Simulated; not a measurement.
# Mg3Ag at 2 levels of theory: results, times and hardware

The system is a crystal of composition Mg3Ag. A relaxation of cell and atoms at the r²SCAN level (4 atoms, 12×12×12 k mesh) finished in 64 s, on 1 thread of an Arm Neoverse V2. Every run below took under five minutes.

Starting cell: 4 atoms, space group Fm-3m, edges of 4.926 Å, angles of 60°, 21.13 Å³ per atom. Relaxations of cell and atoms, computed with an electronic-structure code. Settings: a 12×12×12 k mesh; no spin polarisation. Each run used 1 thread of an Arm Neoverse V2.
- PBE (plane waves to 420 eV with PAW; also fields on a grid): 28 s; relaxed volume 20.05 Å³/atom, no gap
- r²SCAN (plane waves to 500 eV with PAW): 64 s; relaxed volume 19.59 Å³/atom, no gap

No cost ratio is given, since the runs differ in settings.

The r²SCAN run was launched with `dft run input.yaml --threads 1 --pin off --max-ram 3072MiB --backend cpu --events-out ev --progress --plain --runs-dir out`.

Times are wall-clock times, each measured once on a host shared with other jobs, which makes it rough. The times of the program are those of a development build of December 2026. Results belong to these settings; their convergence is not shown here.
